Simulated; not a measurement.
Timings for GaPNH5: HF and r²SCAN

GaPNH5 has 8 atoms, and is taken here as neutral and with spin multiplicity 1. A run at the r²SCAN-D4/def2-SVP level (89 basis functions) needed 1.8 s, on 2 threads of an Arm Neoverse V1.

Neighbour distances: Ga–N 1.89 Å, P–H 1.39 Å, N–H 1.02 Å. No bond of normal length joins GaNH2 and PH3, which come within 2.94 Å. Single points, computed with an electronic-structure code. Each one ran with 2 threads of an Arm Neoverse V1.

Method     Basis                    Energy (hartree)  Wall time  Notes
r²SCAN-D4  def2-SVP (89 functions)  −2323.48415       1.8 s      no search from other starts
HF         STO-3G (37 functions)    −2294.36227       0.81 s

No ratio is drawn from the two times, since the runs differ in settings.

The r²SCAN-D4/def2-SVP run was launched with:
    dft run input.yaml --threads 2 --pin off --max-ram 4350MiB --events-out events.jsonl --progress --plain --runs-dir runs

Times are wall-clock times, each measured once on a host shared with other jobs, which makes it rough. The program was a development build of December 2026, and later builds may differ in speed. Unless noted, its times include a search for a lower state from other starts. Results belong to these settings; their convergence is not shown here.
